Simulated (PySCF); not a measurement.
# C5H12B2O2 at 2 levels of theory: results, times and hardware

C5H12B2O2 (SMILES CB(C)C1COBOC1) has 21 atoms, and is taken here as neutral and with spin multiplicity 1. An NMR calculation at the PBE0/pcSseg-1 level (213 basis functions) took 30 s in PySCF, on 1 thread of an Arm Neoverse V2. Every run below took under a minute.

Neighbour distances include: C–O 1.41 Å, B–O 1.36 Å, C–C 1.52 to 1.53 Å, B–C 1.57 to 1.60 Å. NMR calculations, computed with PySCF 2.14.0 (with in-house routines). Settings: pcSseg-1 (213 functions); density fitting. Each one ran with 1 thread of an Arm Neoverse V2.

| Method | Mean C shielding (ppm) | Mean H shielding (ppm) | HOMO–LUMO gap (eV) | Wall time | Notes |
| --- | --- | --- | --- | --- | --- |
| PBE0 | 144.1 | 28.94 | 7.60 | 30 s | also field gradients |
| ωB97X-D | 145.2 | 29.13 | 11.42 | 38 s |  |

No ratio is drawn from the two times, since the runs differ in settings.

Times are wall-clock times, each measured once on a host shared with other jobs, which makes it rough. Results belong to these settings; their convergence is not shown here.
